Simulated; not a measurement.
# How long does CCSD(T) take for Si4O?

Si4O has 5 atoms, and is taken here with a charge of +1 and with spin multiplicity 2. A run at the CCSD(T)/def2-TZVPP level (199 basis functions) needed 3.0 min, on 4 threads of an Intel Xeon 6975P-C (Granite Rapids), building on an earlier run. Every run below took under five minutes.

Neighbour distances: Si–Si 2.20 to 2.60 Å, Si–O 1.70 to 1.71 Å. Single points, computed with an electronic-structure code. Settings: unrestricted; no search from other starts. Each run used 4 threads of an Intel Xeon 6975P-C (Granite Rapids).
- PBE-D4 (def2-TZVP, 179 functions; started from an earlier run): 4.6 s; energy −1232.30126 hartree
- r²SCAN-D4 (def2-TZVP, 179 functions; started from an earlier run): 9.0 s; energy −1232.79563 hartree
- PBE0-D4 (def2-TZVP, 179 functions): 8.5 s; energy −1232.37933 hartree
- CCSD(T) (def2-TZVPP, 199 functions; 21 frozen orbitals; started from an earlier run): 3.0 min; energy −1231.01454 hartree, correlation energy −0.68940 hartree

No ratio to PBE-D4/def2-TZVP is drawn for r²SCAN-D4/def2-TZVP, PBE0-D4/def2-TZVP or CCSD(T)/def2-TZVPP, because of different settings or a start from an earlier run. ⟨S²⟩ of the unrestricted determinant reaches 1.09, against 0.75 for a pure spin state. The T1 diagnostic reaches 0.054, so coupled cluster is less dependable here than usual.

The CCSD(T)/def2-TZVPP run was launched with `dft run in.yaml --threads 4 --pin off --events-out ev --progress --plain --max-ram 4787MiB`.

Each time is the wall time of a single run on a host shared with other jobs, which makes it rough. The program was a development build of December 2026, and later builds may differ in speed. Results belong to these settings; their convergence is not shown here.
